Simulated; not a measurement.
How long does CCSD(T) take for CH6N?

CH6N has 8 atoms, and is taken here as neutral and with spin multiplicity 2. A run at the CCSD(T)/def2-TZVPP level (146 basis functions) needed 40 s, on 2 threads of an Arm Neoverse V1. Every run below took under a minute.

Neighbour distances: C–N 1.45 Å, N–H 1.01 Å, C–H 1.09 to 1.10 Å. No bond of normal length joins CH5N and H, which come within 2.88 Å. Single points, run with an electronic-structure code. Settings: unrestricted. Each run used 2 threads of an Arm Neoverse V1.

Method     Basis                       Energy (hartree)  Correlation energy (hartree)  Wall time  Notes
BLYP-D4    def2-TZVPP (146 functions)  −96.35376         –                             1.5 s
PBE-D4     def2-TZVPP (146 functions)  −96.26964         –                             1.9 s
B97M-V     def2-TZVPP (146 functions)  −96.38500         –                             12 s
r²SCAN-D4  def2-TZVPP (146 functions)  −96.33694         –                             2.9 s
HF         STO-3G (16 functions)       −94.49726         –                             0.10 s
B3LYP-D4   def2-TZVPP (146 functions)  −96.41063         –                             1.9 s
PBE0-D4    def2-TZVPP (146 functions)  −96.28340         –                             2.2 s
ωB97M-V    def2-TZVPP (146 functions)  −96.33447         –                             7.5 s
PBE-QIDH   def2-TZVPP (146 functions)  −96.26960         –                             3.4 s      2 frozen orbitals
MP2        def2-QZVPP (294 functions)  −96.19311         −0.43132                      12 s       2 frozen orbitals
RPA@PBE    def2-TZVPP (146 functions)  −96.43143         −0.69382                      3.6 s      2 frozen orbitals
CCSD(T)    def2-TZVPP (146 functions)  −96.19981         −0.44327                      40 s       2 frozen orbitals

No ratio to PBE-D4/def2-TZVPP is drawn for the higher levels, because of different settings or searches for a lower state.

The CCSD(T)/def2-TZVPP run was launched with:
    dft run in.yaml --threads 2 --pin off --events-out ev --progress --plain --max-ram 4352MiB

Times are wall-clock times, each measured once on a host shared with other jobs, which makes it rough. The program was a development build of December 2026, and later builds may differ in speed. Unless noted, its times include a search for a lower state from other starts. The results hold for the settings shown, and need not be converged.
